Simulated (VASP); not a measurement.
# Timings for Zr4C5: PBE and r²SCAN

The system is a slab of composition Zr4C5. A run at the r²SCAN level (9 atoms, 12×12×1 k mesh) needed 13 min in VASP, with 1 MPI rank on an Intel Xeon 6975P-C (Granite Rapids).

Cell: 9 atoms, edges of 3.332, 3.332 and 25.881 Å, angles of 90°, 90° and 120°. Single point with forces and stress, run with VASP 6.6.1. Settings: plane waves to 520 eV with PAW (C, Zr_sv); a 12×12×1 k mesh; no spin polarisation. r²SCAN took 13 min with 1 MPI rank on an Intel Xeon 6975P-C (Granite Rapids). Result: no gap, largest force 0.022 eV/Å.

The time of r²SCAN includes a first step with PBE, which took 2.5 min.

Another structure of this composition: 9 atoms, edges of 3.324, 3.324 and 27.855 Å, angles of 90°, 90° and 120°. Single point with forces and stress, computed with VASP 6.6.1. Settings: plane waves to 520 eV with PAW (C, Zr_sv); a 21×21×1 k mesh; no spin polarisation. PBE took 28 min with 1 MPI rank on an Intel Xeon (Emerald Rapids). Result: no gap, largest force 1.314 eV/Å.

The forces show that the atoms are well away from equilibrium.

Each step of the r²SCAN run was launched with `mpirun -np 1 vasp_std > vasp.out`.

Each time is the wall time of a single run on a shared host, where other jobs can slow it. Results belong to these settings; their convergence is not shown here.
